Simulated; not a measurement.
# C30H22 at 2 levels of theory: results, times and hardware

C30H22 has 52 atoms, and is taken here with a charge of +1 and with spin multiplicity 2. A run at the PBE0-D4/def2-TZVP level (1062 basis functions) finished in 28 s, on one NVIDIA H100 GPU and 2 threads of an AMD EPYC 7R13 (Zen 3).

Neighbour distances: C–C 1.39 to 1.48 Å, C–H 1.09 Å. Single points, computed with an electronic-structure code. Settings: def2-TZVP (1062 functions); unrestricted; no search from other starts; density fitting. Each one ran with one NVIDIA H100 GPU and 2 threads of an AMD EPYC 7R13 (Zen 3).

| Method | Energy (hartree) | Wall time | Notes |
| --- | --- | --- | --- |
| PBE-D4 | −1155.20226 | 16 s | started from an earlier run |
| PBE0-D4 | −1155.28919 | 28 s |  |

No ratio is drawn from the two times, since the runs differ in settings.

The PBE0-D4 run was launched with `dft run in.yaml --threads 2 --pin off --events-out ev --progress --plain --max-ram 32768MiB --backend cuda --devices 0, --max-vram 18GiB`.

Times are wall-clock times, each measured once on a shared host, where other jobs can slow it. Other jobs may have used the GPU too. The times of the program are those of a development build of December 2026. Results belong to these settings; their convergence is not shown here.
